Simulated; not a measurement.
# How long does PBE0 take for C42H42Si2?

C42H42Si2 has 86 atoms, and is taken here with a charge of +1 and with spin multiplicity 2. A run at the PBE0-D4/def2-SVP level (834 basis functions) finished in 18 s, on one NVIDIA H100 GPU and 4 threads of an AMD EPYC 7R13 (Zen 3).

Neighbour distances: Si–C 1.85 to 1.89 Å, C–C 1.24 to 1.46 Å, C–H 1.10 to 1.11 Å. Single points, computed with an electronic-structure code. Settings: def2-SVP (834 functions); unrestricted; no search from other starts; density fitting. Each one ran with one NVIDIA H100 GPU and 4 threads of an AMD EPYC 7R13 (Zen 3).
- PBE-D4 (started from an earlier run): 9.5 s; energy −2200.83312 hartree
- PBE0-D4: 18 s; energy −2201.04242 hartree

No cost ratio is given, since the runs differ in settings.

The PBE0-D4 run was launched with `dft run in.yaml --threads 4 --pin off --events-out ev --progress --plain --max-ram 66560MiB --backend cuda --devices 0, --max-vram 37GiB`.

Each time is the wall time of a single run on a host shared with other jobs, which makes it rough. Other jobs may have used the GPU too. The program was a development build of December 2026, and later builds may differ in speed. The results hold for the settings shown, and need not be converged.
